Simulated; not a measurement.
# YSi6 at 3 levels of theory: results, times and hardware

YSi6 has 7 atoms, and is taken here with a charge of −1 and with spin multiplicity 3, which need not be its ground state. A run at the PBE0-D4/def2-TZVPD level (298 basis functions) needed 43 s, on 4 threads of an Intel Xeon Platinum 8259CL (Cascade Lake).

Neighbour distances: Y–Si 2.74 to 3.54 Å, Si–Si 2.37 to 2.64 Å. Single points, run with an electronic-structure code. Settings: def2-TZVPD (298 functions); unrestricted; no search from other starts; core potential. Each run used 4 threads of an Intel Xeon Platinum 8259CL (Cascade Lake).

| Method | Energy (hartree) | Wall time | Notes |
| --- | --- | --- | --- |
| PBE-D4 | −1774.55334 | 14 s | started from an earlier run |
| r²SCAN-D4 | −1775.24279 | 73 s | started from an earlier run |
| PBE0-D4 | −1774.66493 | 43 s |  |

No ratio to PBE-D4 is drawn for r²SCAN-D4 or PBE0-D4, because of different settings or a start from an earlier run.

The PBE0-D4 run was launched with `dft run in.yaml --threads 4 --pin off --events-out ev --progress --plain --max-ram 8704MiB`.

Each time is the wall time of a single run on a host shared with other jobs, which makes it rough. The times of the program are those of a development build of December 2026. Results belong to these settings; their convergence is not shown here.
